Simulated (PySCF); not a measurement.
[The picture that belongs here is missing.]

C3H5, doublet, SMILES `[CH2]C=C`. Molecular graph of the electron density (QTAIM): bond paths, bond critical points (magenta), ring points (cyan, if any); weak paths are dashed.

Computed with PySCF, r2SCAN/6-31G*, geometry: GFN2-xTB.

The calculation's input:

```python
import numpy as np
from pyscf import gto, scf, dft
from pyscf.scf import atom_ks, atom_hf
from scipy.linalg import block_diag

def solve(mol, dm0=None, hcore=None):
    mf = (dft.UKS if mol.spin else dft.RKS)(mol, xc='r2scan')
    mf.grids.level = 3
    mf = mf.density_fit(auxbasis='def2-universal-jkfit')
    mf.conv_tol, mf.max_cycle = 1e-9, 80
    if hcore is not None:
        mf.get_hcore = lambda *args: hcore
    mf.kernel(dm0)
    if not mf.converged:
        mf = mf.newton().run(mf.mo_coeff, mf.mo_occ, max_cycle=30)
    assert mf.converged, 'SCF not converged'
    return mf

mol = gto.M(atom='''
C      1.21302     0.19622     0.00000
C     -0.00001    -0.44524     0.00000
C     -1.21297     0.19627     0.00000
H      2.13923    -0.34822     0.00000
H      1.26929     1.27072     0.00000
H     -0.00030    -1.52867     0.00000
H     -2.13921    -0.34813     0.00000
H     -1.26920     1.27077     0.00000
''', basis='6-31g*', charge=0, spin=1, verbose=4)
mf = solve(mol)
mf.analyze()
# spherically averaged free atoms, for the promolecule
atm = atom_ks.get_atm_nrks(mol, xc='r2scan')
pro = block_diag(*[(atm[a[0]][2] * atm[a[0]][3]) @ atm[a[0]][2].T for a in mol._atom])
np.savez('result.npz', e=mf.e_tot, c=mf.mo_coeff, occ=mf.mo_occ, eps=mf.mo_energy, pro=pro, dip=mf.dip_moment(verbose=0), s2=mf.spin_square()[0])
```

Launched as:

```sh
OMP_NUM_THREADS=1 python input.py
```

43 s on 1 thread of Intel(R) Xeon(R) Processor @ 2.30GHz (shared host), peak memory 0.31 GiB

Q: How many critical points of each kind are there, and does the count close?

A: 8 nuclei, 7 bond, 0 ring and 0 cage critical points: 8 − 7 + 0 − 0 = 1, as the Poincaré–Hopf relation requires.

Q: Tabulate density, Laplacian, ellipticity and energy density at the bond critical points (atomic units).

A:
| bond | length (Å) | ρ | ∇²ρ | ε | H |
| --- | --- | --- | --- | --- | --- |
| C2–C3 (×2) | 1.372 | 0.320 | −0.90 | 0.21 | −0.334 |
| C1–H4 (×2) | 1.074 | 0.281 | −0.99 | 0.02 | −0.287 |
| C1–H5 (×2) | 1.076 | 0.279 | −0.98 | 0.02 | −0.284 |
| C2–H6 | 1.083 | 0.277 | −0.96 | 0.01 | −0.278 |

Q: What kind of interaction is C2–H6?

A: Shared-shell (covalent): ρ = 0.277, ∇²ρ = −0.96, H = −0.278 a.u.
